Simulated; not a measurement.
The cost of calculations on TaNH3O2F

TaNH3O2F (SMILES [NH]=[Ta]([OH])([OH])[F]) has 8 atoms, and is taken here as neutral and with spin multiplicity 1. A run at the CCSD(T)/def2-TZVPP level (222 basis functions) took 4.2 min, on 4 threads of an Arm Neoverse V1. Every run below took under five minutes.

Neighbour distances include: Ta–F 1.89 Å, Ta–O 1.90 Å, Ta–N 1.76 Å, O–H 0.96 Å. Single points, run with an electronic-structure code. Settings: core potential. Hardware for each run: 4 threads of an Arm Neoverse V1.

Method      Basis                       Energy (hartree)  Correlation energy (hartree)  HOMO–LUMO gap (eV)  Dipole (D)  Wall time  Notes
LDA         def2-TZVPP (222 functions)  −361.99159        –                             5.45                –           1.2 s
BLYP-D4     def2-TZVPP (222 functions)  −364.21064        –                             5.37                –           2.1 s
B97M-V      def2-TZVPP (222 functions)  −364.15698        –                             5.94                –           9.5 s
r²SCAN-D4   def2-TZVPP (222 functions)  −364.14085        –                             5.97                2.50        4.9 s      also forces
HSE06-D4    def2-TZVPP (222 functions)  −363.90245        –                             6.94                –           3.1 s
PBE0-D4     def2-TZVPP (222 functions)  −363.91690        –                             7.70                –           2.8 s
r²SCAN0-D4  def2-TZVPP (222 functions)  −364.03123        –                             8.12                –           5.5 s
PBE-QIDH    def2-TZVPP (222 functions)  −363.78436        –                             –                   –           6.0 s      4 frozen orbitals
MP2         def2-QZVPP (399 functions)  −363.61619        −1.48397                      –                   –           16 s       4 frozen orbitals
RPA@PBE     def2-TZVPP (222 functions)  −364.02246        −1.99019                      –                   –           7.0 s      4 frozen orbitals
CCSD(T)     def2-TZVPP (222 functions)  −363.50805        −1.39083                      –                   –           4.2 min    4 frozen orbitals

With matching settings and hardware, PBE-QIDH/def2-TZVPP took about 5.0 times as long as LDA/def2-TZVPP, RPA@PBE/def2-TZVPP about 5.8 times and CCSD(T)/def2-TZVPP about 210 times. No ratio to LDA/def2-TZVPP is drawn for r²SCAN-D4/def2-TZVPP or MP2/def2-QZVPP, since the runs differ in settings.

The CCSD(T)/def2-TZVPP run was launched with:
    dft run in.yaml --threads 4 --pin off --events-out ev --progress --plain --max-ram 10444MiB

Times are wall-clock times, each measured once on a host shared with other jobs, which makes it rough. The program was a development build of December 2026, and later builds may differ in speed. Unless noted, its times include a search for a lower state from other starts. The results hold for the settings shown, and need not be converged.
